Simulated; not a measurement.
# Timings for C7H6OS: HF and r²SCAN

C7H6OS (SMILES C1=Cc2sccc2OC1) has 15 atoms, and is taken here as neutral and with spin multiplicity 1. A run at the r²SCAN-D4/def2-SVP level (160 basis functions) took 3.3 s, on 4 threads of an Arm Neoverse V1.

Neighbour distances: C–S 1.72 to 1.73 Å, C–O 1.35 to 1.43 Å, C–C 1.33 to 1.50 Å, C–H 1.07 to 1.10 Å. Single points, computed with an electronic-structure code. Each run used 4 threads of an Arm Neoverse V1.

| Method | Basis | Energy (hartree) | Wall time | Notes |
| --- | --- | --- | --- | --- |
| r²SCAN-D4 | def2-SVP (160 functions) | −743.13375 | 3.3 s | no search from other starts |
| HF | STO-3G (55 functions) | −732.30953 | 0.48 s |  |

No ratio is drawn from the two times, since the runs differ in settings.

The r²SCAN-D4/def2-SVP run was launched with `dft run input.yaml --threads 4 --pin off --max-ram 7830MiB --events-out events.jsonl --progress --plain --runs-dir runs`.

Times are wall-clock times, each measured once on a shared host, where other jobs can slow it. The program was a development build of December 2026, and later builds may differ in speed. Unless noted, its times include a search for a lower state from other starts. Results belong to these settings; their convergence is not shown here.
